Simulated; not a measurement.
# C2H4CuFSi: results and run times by method

C2H4CuFSi (SMILES C=[C]([Cu])[SiH2]F) has 9 atoms, and is taken here as neutral and with spin multiplicity 1. A run at the r²SCAN-D4/def2-SVP level (111 basis functions) took 2.1 s, on 2 threads of an Intel Xeon 6975P-C (Granite Rapids). Every run below took under ten seconds.

Neighbour distances include: Cu–C 1.96 Å, Si–F 1.63 Å, Si–C 1.89 Å, C–C 1.34 Å. Single points, run with an electronic-structure code. Each one ran with 2 threads of an Intel Xeon 6975P-C (Granite Rapids).
- r²SCAN-D4 (def2-SVP, 111 functions; no search from other starts): 2.1 s; energy −2107.87761 hartree, HOMO–LUMO gap 2.57 eV
- HF (STO-3G, 46 functions): 3.6 s; energy −2081.06105 hartree

No cost ratio is given, since the runs differ in settings.

The r²SCAN-D4/def2-SVP run was launched with `dft run input.yaml --threads 2 --pin off --max-ram 4350MiB --events-out events.jsonl --progress --plain --runs-dir runs`.

Times are wall-clock times, each measured once on a host shared with other jobs, which makes it rough. The times of the program are those of a development build of December 2026. Unless noted, its times include a search for a lower state from other starts. The results hold for the settings shown, and need not be converged.
